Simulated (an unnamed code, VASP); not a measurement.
# Timings for Yb: PBE, PBE0 and more

The system is a crystal of composition Yb. A run at the PBE0 level (2 atoms, 5×5×3 k mesh) needed 45 min in VASP, with 4 MPI ranks on an Intel Xeon Platinum 8488C (Sapphire Rapids).

Cell: 2 atoms, space group P6_3/mmc, edges of 3.880, 3.880 and 6.386 Å, angles of 90°, 90° and 120°, 41.63 Å³ per atom. Single points with forces and stress, run with VASP 6.6.1. Settings: plane waves to 520 eV with PAW (Yb).

| Method | k mesh | Gap (eV) | Pressure (GPa) | Net moment (μB) | Wall time | Hardware | Notes |
| --- | --- | --- | --- | --- | --- | --- | --- |
| PBE | 11×11×6 | none | −0.4 | – | 4.1 min | 1 MPI rank, Intel Xeon 6975P-C (Granite Rapids) | no spin polarisation |
| PBEsol | 11×11×6 | none | −3.5 | – | 5.2 min | 1 MPI rank, Intel Xeon 6975P-C (Granite Rapids) | no spin polarisation; also field gradients |
| r²SCAN | 11×11×6 | none | −2.8 | – | 20 min | 1 MPI rank, Intel Xeon 6975P-C (Granite Rapids) | no spin polarisation; also field gradients |
| PBE0 | 5×5×3 | none | −0.5 | 0.16 | 45 min | 4 MPI ranks, Intel Xeon Platinum 8488C (Sapphire Rapids) | spin-polarised; also populations |

No ratio to PBE is drawn for r²SCAN or PBE0, since the runs differ in hardware or settings. The times of r²SCAN and PBE0 include a first step with PBE, which took 2.7 min and 2.2 min.

The cell is the same as above. Single points with forces and stress, computed with the unnamed code.

| Method | Basis | k mesh | Gap (eV) | Pressure (GPa) | Net moment (μB) | Hardware | Notes |
| --- | --- | --- | --- | --- | --- | --- | --- |
| PBE | PAW, 420 eV | 8×8×4 | none | −2.2 | – | 2 threads, Arm Neoverse V1 | no spin polarisation |
| r²SCAN | PAW, 500 eV | 9×9×5 | none | −2.4 | – | 1 thread, Intel Xeon 6975P-C (Granite Rapids) | no spin polarisation |
| r²SCAN0 | PAW, 500 eV | 5×5×3 | none | 0.5 | 0.32 | 2 threads, AMD EPYC 7R43 (Zen 3) | spin-polarised; also DOS |

No ratio to PBE is drawn for r²SCAN or r²SCAN0, since the runs differ in hardware and settings.

Starting cell: 2 atoms, space group P6_3/mmc, edges of 3.709, 3.709 and 5.983 Å, angles of 90°, 90° and 120°, 35.64 Å³ per atom. Relaxation at fixed volume, run with the unnamed code. Settings: plane waves to 500 eV with PAW; a 14×14×8 k mesh; no spin polarisation; r²SCAN on 2 threads of an AMD EPYC 9B45 (Zen 5). Result: no gap.

Each step of the PBE0 run was launched with `mpirun -np 4 vasp_std > vasp.out`.

Times are wall-clock times, each measured once on a host shared with other jobs, which makes it rough. The unnamed code was a development build of December 2026. Some runs may not have reached the lowest state. Results belong to these settings; their convergence is not shown here.
